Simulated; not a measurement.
# The cost of calculations on NaAlO2

The system is a periodic cell of composition NaAlO2. A run at the G₀W₀@PBE level (4 atoms, 6×6×6 k mesh) needed 12 min, on 2 threads of an Arm Neoverse V2.

Cell: 4 atoms, edges of 5.540, 5.528 and 5.534 Å, angles of 29.7°, 30.4° and 30°, 9.38 Å³ per atom. Single points with forces, stress and bands on a path, run with an electronic-structure code. Settings: no spin polarisation. Each one ran with 4 threads of an AMD EPYC 9R45 (Zen 5).

| Method | Basis | k mesh | Gap (eV) | Pressure (GPa) | Largest force (eV/Å) | Wall time | Notes |
| --- | --- | --- | --- | --- | --- | --- | --- |
| PBE | PAW, 420 eV | 10×10×10 | 5.06 | 6.3 | 0.221 | 2.2 s |  |
| r²SCAN | PAW, 500 eV | 10×10×10 | 5.86 | 0.1 | 0.000 | 6.2 s | also fields on a grid |
| HSE06 | PAW, 420 eV | 8×8×8 | 6.81 | 0.0 | 0.065 | 78 s | also fields on a grid |

No ratio to PBE is drawn for r²SCAN or HSE06, since the runs differ in settings.

Another cell: 4 atoms, space group R-3m, edges of 5.534 Å, angles of 30°, 9.39 Å³ per atom. Single points, computed with an electronic-structure code. Settings: plane waves to 420 eV with PAW; a 6×6×6 k mesh; no spin polarisation. Each one ran with 2 threads of an Arm Neoverse V2.

| Method | Gap (eV) | Wall time | Notes |
| --- | --- | --- | --- |
| G₀W₀@HSE06 | 8.47 | 5.2 min | 141 empty bands; screening to 140 eV; contour deformation |
| G₀W₀@LDA | 7.67 | 3.8 min | 141 empty bands; screening to 140 eV; contour deformation |
| G₀W₀@PBE | 7.80 | 12 min | 259 empty bands; screening to 210 eV; contour deformation |

The 8.47 eV of G₀W₀@HSE06 is a quasiparticle gap; its starting point has 6.86 eV.

The G₀W₀@PBE run was launched with `dft run input.yaml --threads 2 --pin off --max-ram 3686MiB --backend cpu --events-out ev --progress --plain --runs-dir out`.

Times are wall-clock times, each measured once on a host shared with other jobs, which makes it rough. The program was a development build of December 2026, and later builds may differ in speed. Gaps are read on the k mesh, which can miss the band edges. Results belong to these settings; their convergence is not shown here.
